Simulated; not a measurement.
How long does r²SCAN take for V2S5?

The system is a crystal of composition V2S5. A run at the r²SCAN level (7 atoms, 6×6×4 k mesh) took 37 s, on 1 thread of an Intel Xeon Platinum 8259CL (Cascade Lake).

Cell: 7 atoms, space group P31m, edges of 6.394, 6.394 and 6.667 Å, angles of 90°, 90° and 120°, 33.72 Å³ per atom. Single points with forces and stress, run with an electronic-structure code. Settings: a 6×6×4 k mesh; no spin polarisation. Each one ran with 1 thread of an Intel Xeon Platinum 8259CL (Cascade Lake).

Method  Basis        Gap (eV)  Pressure (GPa)  Largest force (eV/Å)  Wall time  Notes
PBE     PAW, 420 eV  1.55      0.0             0.003                 3.8 min    also bands on a path, DOS, Bader charges, populations and fields on a grid
r²SCAN  PAW, 500 eV  1.70      −1.0            0.364                 37 s

No cost ratio is given, since the runs differ in settings.

The r²SCAN run was launched with:
    dft run input.yaml --threads 1 --pin off --max-ram 2560MiB --backend cpu --events-out ev --progress --plain --runs-dir out

Times are wall-clock times, each measured once on a host shared with other jobs, which makes it rough. The program was a development build of December 2026, and later builds may differ in speed. Gaps are read on the k mesh, which can miss the band edges. Results belong to these settings; their convergence is not shown here.
